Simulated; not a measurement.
# How long does CCSD(T) take for SnCl2F2?

SnCl2F2 has 5 atoms, and is taken here with a charge of −1 and with spin multiplicity 2. A run at the CCSD(T)/def2-SVP level (90 basis functions) needed 23 s, on 1 thread of an Intel Xeon Platinum 8259CL (Cascade Lake).

Neighbour distances: Sn–Cl 2.57 Å, Sn–F 1.98 Å. Single points, computed with an electronic-structure code. Settings: def2-SVP (90 functions); unrestricted; core potential. Each run used 1 thread of an Intel Xeon Platinum 8259CL (Cascade Lake).

| Method | Energy (hartree) | Correlation energy (hartree) | Wall time | Notes |
| --- | --- | --- | --- | --- |
| BLYP | −1334.07404 | – | 3.3 s |  |
| PBE | −1333.58716 | – | 3.3 s |  |
| r²SCAN | −1334.09962 | – | 8.7 s |  |
| HF | −1330.96946 | – | 2.9 s |  |
| B3LYP | −1334.24883 | – | 6.0 s |  |
| PBE0-D4 | −1333.67075 | – | 6.0 s |  |
| ωB97M-V | −1334.01014 | – | 22 s |  |
| B2PLYP | −1333.43274 | – | 7.8 s | 16 frozen orbitals |
| MP2 | −1331.70405 | −0.73459 | 3.6 s | 16 frozen orbitals |
| RPA@PBE | −1332.03159 | −1.13168 | 6.3 s | 16 frozen orbitals |
| CCSD(T) | −1331.74696 | −0.77749 | 23 s | 16 frozen orbitals |

No ratio to PBE is drawn for the higher levels, because of different settings or searches for a lower state. MP2 gives 94 % of the correlation energy of CCSD(T).

The CCSD(T) run was launched with `dft run in.yaml --threads 1 --pin off --max-ram 3480MiB --events-out events.jsonl --progress --plain --runs-dir runs`.

Times are wall-clock times, each measured once on a shared host, where other jobs can slow it. The program was a development build of December 2026, and later builds may differ in speed. Unless noted, its times include a search for a lower state from other starts. The results hold for the settings shown, and need not be converged.
